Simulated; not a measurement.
# The cost of calculations on Ni2O2

Ni2O2 has 4 atoms, and is taken here with a charge of +1 and with spin multiplicity 2. A run at the CCSD(T)/def2-SVP level (90 basis functions) took 2.1 min, on 4 threads of an Arm Neoverse V1, building on an earlier run. Every run below took under five minutes.

Neighbour distances: Ni–Ni 2.53 Å, Ni–O 1.67 to 1.89 Å. Single points, computed with an electronic-structure code. Settings: unrestricted; no search from other starts. Each one ran with 4 threads of an Arm Neoverse V1.

| Method | Basis | Energy (hartree) | Correlation energy (hartree) | Wall time | Notes |
| --- | --- | --- | --- | --- | --- |
| BLYP-D4 | def2-TZVP (152 functions) | −3167.06439 | – | 3.8 s | started from an earlier run |
| PBE-D4 | def2-TZVP (152 functions) | −3166.26118 | – | 3.7 s | started from an earlier run |
| r²SCAN-D4 | def2-TZVP (152 functions) | −3166.76957 | – | 21 s | started from an earlier run |
| HF | 6-31G (72 functions) | −3162.56392 | – | 3.8 s |  |
| PBE0-D4 | def2-TZVP (152 functions) | −3166.18825 | – | 16 s | started from an earlier run |
| r²SCAN0-D4 | def2-TZVP (152 functions) | −3166.60200 | – | 37 s | started from an earlier run |
| ωB97X-V | def2-TZVP (152 functions) | −3166.44542 | – | 47 s | started from an earlier run |
| MP2 | def2-TZVP (152 functions) | −3164.69248 | −1.50809 | 15 s | 12 frozen orbitals; started from an earlier run |
| RPA@PBE | def2-TZVP (152 functions) | −3165.26357 | −2.54842 | 6.0 s | 12 frozen orbitals; started from an earlier run |
| CCSD(T) | def2-SVP (90 functions) | −3163.62469 | −1.03542 | 2.1 min | 12 frozen orbitals; started from an earlier run |

No ratio to PBE-D4/def2-TZVP is drawn for the higher levels, because of different settings or a start from an earlier run. ⟨S²⟩ of the unrestricted determinant reaches 2.68, against 0.75 for a pure spin state. The T1 diagnostic reaches 0.070, so coupled cluster is less dependable here than usual.

The CCSD(T)/def2-SVP run was launched with `dft run in.yaml --threads 4 --pin off --events-out ev --progress --plain --max-ram 3916MiB`.

Times are wall-clock times, each measured once on a shared host, where other jobs can slow it. The program was a development build of December 2026, and later builds may differ in speed. The results hold for the settings shown, and need not be converged.
